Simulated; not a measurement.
The cost of calculations on CH2FLiS2

CH2FLiS2 has 7 atoms, and is taken here as neutral and with spin multiplicity 1. A run at the r²SCAN-D4/def2-SVP level (83 basis functions) needed 1.6 s, on 2 threads of an Arm Neoverse V1.

Neighbour distances include: S–S 2.05 Å, C–S 1.78 to 1.79 Å, Li–S 2.48 to 2.49 Å, Li–F 1.52 Å. Single points, run with an electronic-structure code. Each one ran with 2 threads of an Arm Neoverse V1.

Method     Basis                    Energy (hartree)  Wall time  Notes
r²SCAN-D4  def2-SVP (83 functions)  −942.60152        1.6 s      no search from other starts
HF         STO-3G (35 functions)    −930.32154        0.22 s

No ratio is drawn from the two times, since the runs differ in settings.

The r²SCAN-D4/def2-SVP run was launched with:
    dft run input.yaml --threads 2 --pin off --max-ram 4350MiB --events-out events.jsonl --progress --plain --runs-dir runs

Times are wall-clock times, each measured once on a shared host, where other jobs can slow it. The times of the program are those of a development build of December 2026. Unless noted, its times include a search for a lower state from other starts. Results belong to these settings; their convergence is not shown here.
